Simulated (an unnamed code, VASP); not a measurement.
# Timings for LiNbF6: PBEsol and r²SCAN

The system is a crystal of composition LiNbF6. A relaxation of cell and atoms at the r²SCAN+rVV10 level (8 atoms, 8×4×4 k mesh) finished in 3.9 min in the unnamed code, on 4 threads of an Arm Neoverse V1.

Starting cell: 8 atoms, space group Amm2, edges of 3.215, 6.560 and 6.560 Å, angles of 58°, 90° and 90°, 14.67 Å³ per atom. Relaxation of cell and atoms, computed with the unnamed code. Further output: fields on a grid. Settings: plane waves to 500 eV with PAW; an 8×4×4 k mesh; no spin polarisation. r²SCAN+rVV10 took 3.9 min on 4 threads of an Arm Neoverse V1. Result: relaxed volume 12.63 Å³/atom, gap 1.62 eV.

The cell is the same as at the start above. Single point with forces and stress, run with VASP 6.6.1. Settings: plane waves to 750 eV with PAW (F, Li_sv, Nb_sv); a 6×4×4 k mesh; no spin polarisation; PBEsol with 1 MPI rank on an AMD EPYC (Zen 5). Result: gap 1.26 eV, pressure 0.1 GPa, largest force 0.117 eV/Å.

The r²SCAN+rVV10 run was launched with `dft run input.yaml --threads 4 --pin off --max-ram 4608MiB --backend cpu --events-out ev --progress --plain --runs-dir out`.

Times are wall-clock times, each measured once on a shared host, where other jobs can slow it. The unnamed code was a development build of December 2026, and later builds may differ in speed. Gaps are read on the k mesh, which can miss the band edges. Results belong to these settings; their convergence is not shown here.
